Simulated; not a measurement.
# CH4LiN: results and run times by method

CH4LiN has 7 atoms, and is taken here as neutral and with spin multiplicity 1. A run at the CCSD(T)/def2-TZVPP level (137 basis functions) took 7.0 s, on 2 threads of an AMD EPYC 7B13 (Zen 3). Every run below took under ten seconds.

Neighbour distances include: C–N 1.27 Å, Li–N 1.99 Å, N–H 1.02 Å, C–H 1.09 Å. Single points, computed with an electronic-structure code. Settings: def2-TZVPP (137 functions). Each one ran with 2 threads of an AMD EPYC 7B13 (Zen 3).

| Method | Energy (hartree) | Correlation energy (hartree) | HOMO–LUMO gap (eV) | Wall time | Notes |
| --- | --- | --- | --- | --- | --- |
| PBE-D4 | −102.62902 | – | – | 1.0 s |  |
| r²SCAN-D4 | −102.70936 | – | – | 2.1 s |  |
| B3LYP-D4 | −102.79852 | – | – | 1.0 s |  |
| PBE0-D4 | −102.63941 | – | 3.13 | 1.0 s |  |
| ωB97M-V | −102.72062 | – | – | 3.1 s |  |
| CCSD(T) | −102.56509 | −0.47434 | – | 7.0 s | 2 frozen orbitals |

At the same numerical settings on the same kind of machine, r²SCAN-D4 took about 2.1 times as long as PBE-D4, ωB97M-V about 3.1 times and CCSD(T) about 7.0 times.

The CCSD(T) run was launched with `dft run in.yaml --threads 2 --pin off --events-out ev --progress --plain --max-ram 4352MiB`.

Each time is the wall time of a single run on a host shared with other jobs, which makes it rough. The times of the program are those of a development build of December 2026. Unless noted, its times include a search for a lower state from other starts. The results hold for the settings shown, and need not be converged.
